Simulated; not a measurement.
# What HF and r²SCAN cost for CH3CuSi

CH3CuSi has 6 atoms, and is taken here as neutral and with spin multiplicity 1. A run at the r²SCAN-D4/def2-SVP level (78 basis functions) took 1.6 s, on 2 threads of an Arm Neoverse V2. Every run below took under ten seconds.

Neighbour distances: Cu–C 2.00 Å, Si–C 1.76 Å, Cu–H 1.58 Å, C–H 1.10 Å. No bond of normal length joins CH2CuSi and H, which come within 0.92 Å. Single points, run with an electronic-structure code. Hardware for each run: 2 threads of an Arm Neoverse V2.

| Method | Basis | Energy (hartree) | HOMO–LUMO gap (eV) | Wall time | Notes |
| --- | --- | --- | --- | --- | --- |
| r²SCAN-D4 | def2-SVP (78 functions) | −1969.34998 | 1.60 | 1.6 s | no search from other starts |
| HF | STO-3G (35 functions) | −1944.74737 | – | 1.4 s |  |

No ratio is drawn from the two times, since the runs differ in settings.

The r²SCAN-D4/def2-SVP run was launched with `dft run input.yaml --threads 2 --pin off --max-ram 4350MiB --events-out events.jsonl --progress --plain --runs-dir runs`.

Each time is the wall time of a single run on a shared host, where other jobs can slow it. The times of the program are those of a development build of December 2026. Unless noted, its times include a search for a lower state from other starts. Results belong to these settings; their convergence is not shown here.
